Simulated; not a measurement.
# The cost of calculations on BH5O3

BH5O3 (SMILES OB(O)O.[H][H]) has 9 atoms, and is taken here as neutral and with spin multiplicity 1. A run at the CCSD(T)/def2-TZVPPD level (242 basis functions) needed 85 s, on 4 threads of an Arm Neoverse V1.

Neighbour distances: B–O 1.36 to 1.38 Å, O–H 0.96 Å, H–H 0.75 Å. No bond of normal length joins H2 and BH3O3, which come within 2.45 Å. Single points, run with an electronic-structure code. Hardware for each run: 4 threads of an Arm Neoverse V1.

| Method | Basis | Energy (hartree) | Correlation energy (hartree) | HOMO–LUMO gap (eV) | Wall time | Notes |
| --- | --- | --- | --- | --- | --- | --- |
| BLYP-D4 | def2-TZVPPD (242 functions) | −253.73801 | – | – | 1.7 s |  |
| PBE-D4 | def2-TZVPPD (242 functions) | −253.49736 | – | – | 1.4 s |  |
| B97M-V | def2-TZVPPD (242 functions) | −253.72132 | – | – | 6.0 s |  |
| r²SCAN-D4 | def2-TZVPPD (242 functions) | −253.65366 | – | – | 2.9 s |  |
| HF | STO-3G (25 functions) | −248.89600 | – | – | 0.10 s |  |
| B3LYP-D4 | def2-TZVPPD (242 functions) | −253.80002 | – | – | 2.1 s |  |
| HSE06-D4 | def2-TZVPPD (242 functions) | −253.49158 | – | – | 2.1 s |  |
| PBE0-D4 | def2-TZVPPD (242 functions) | −253.50381 | – | 9.05 | 2.0 s |  |
| B2PLYP | def2-TZVPPD (242 functions) | −253.61359 | – | – | 3.7 s | 4 frozen orbitals |
| MP2 | def2-QZVPPD (426 functions) | −253.36795 | −0.91556 | – | 12 s | 4 frozen orbitals |
| CCSD(T) | def2-TZVPPD (242 functions) | −253.33833 | −0.89764 | – | 85 s | 4 frozen orbitals |

With matching settings and hardware, PBE0-D4/def2-TZVPPD took about 1.4 times as long as PBE-D4/def2-TZVPPD, B2PLYP/def2-TZVPPD about 2.6 times and CCSD(T)/def2-TZVPPD about 59 times. No ratio to PBE-D4/def2-TZVPPD is drawn for MP2/def2-QZVPPD, since the runs differ in settings.

The CCSD(T)/def2-TZVPPD run was launched with `dft run in.yaml --threads 4 --pin off --events-out ev --progress --plain --max-ram 9574MiB`.

Each time is the wall time of a single run on a shared host, where other jobs can slow it. The times of the program are those of a development build of December 2026. Unless noted, its times include a search for a lower state from other starts. The results hold for the settings shown, and need not be converged.
